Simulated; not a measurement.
The cost of calculations on Si2H4OClF

Si2H4OClF has 9 atoms, and is taken here with a charge of +1 and with spin multiplicity 2. A run at the RPA@HF/def2-TZVPD level (248 basis functions) finished in 99 s, on 4 threads of an Arm Neoverse V2. Every run below took under five minutes.

Neighbour distances: Si–Cl 2.04 Å, Si–F 1.58 Å, Si–O 1.60 to 1.65 Å, Si–H 1.47 to 1.48 Å. Single point, run with an electronic-structure code. Settings: def2-TZVPD (248 functions); unrestricted. RPA@HF (17 frozen orbitals) took 99 s on 4 threads of an Arm Neoverse V2. Result: energy −1214.96584 hartree, correlation energy −1.03607 hartree.

Another geometry was used too. Neighbour distances: Si–Cl 2.06 Å, Si–F 1.61 Å, Si–O 1.63 to 1.68 Å, Si–H 1.47 to 1.49 Å. Single point, run with an electronic-structure code. Settings: def2-TZVPD (248 functions); unrestricted. PBE0 took 83 s on 2 threads of an Arm Neoverse V2. Result: energy −1215.99017 hartree.

The RPA@HF run was launched with:
    dft run in.yaml --threads 4 --pin off --events-out ev --progress --plain --max-ram 10444MiB

Each time is the wall time of a single run on a host shared with other jobs, which makes it rough. The times of the program are those of a development build of December 2026. Unless noted, its times include a search for a lower state from other starts. The results hold for the settings shown, and need not be converged.
